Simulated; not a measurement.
# C8H6S at 3 levels of theory: results, times and hardware

C8H6S (SMILES S=C=Cc1ccccc1) has 15 atoms, and is taken here as neutral and with spin multiplicity 1. A run at the CCSD(T)/def2-SVP level (160 basis functions) needed 44 s, on 4 threads of an Arm Neoverse V2. Every run below took under a minute.

Neighbour distances: C–S 1.57 Å, C–C 1.33 to 1.47 Å, C–H 1.10 to 1.11 Å. Single points, run with an electronic-structure code. Each one ran with 4 threads of an Arm Neoverse V2.
- MP2 (def2-TZVPP, 374 functions; 13 frozen orbitals): 13 s; energy −705.45670 hartree, correlation energy −1.41863 hartree
- CCSD(T) (def2-SVP, 160 functions; 13 frozen orbitals): 44 s; energy −704.83898 hartree, correlation energy −1.27085 hartree

No ratio is drawn from the two times, since the runs differ in settings.

Another geometry was used too. Neighbour distances: C–S 1.56 Å, C–C 1.30 to 1.45 Å, C–H 1.08 Å. Single point, run with an electronic-structure code. Settings: def2-SVP (160 functions); no search from other starts. r²SCAN-D4 took 1.8 s on 4 threads of an Arm Neoverse V2. Result: energy −706.06109 hartree.

The CCSD(T)/def2-SVP run was launched with `dft run input.yaml --threads 4 --pin off --max-ram 7830MiB --events-out events.jsonl --progress --plain --runs-dir runs`.

Times are wall-clock times, each measured once on a host shared with other jobs, which makes it rough. The times of the program are those of a development build of December 2026. Unless noted, its times include a search for a lower state from other starts. Results belong to these settings; their convergence is not shown here.
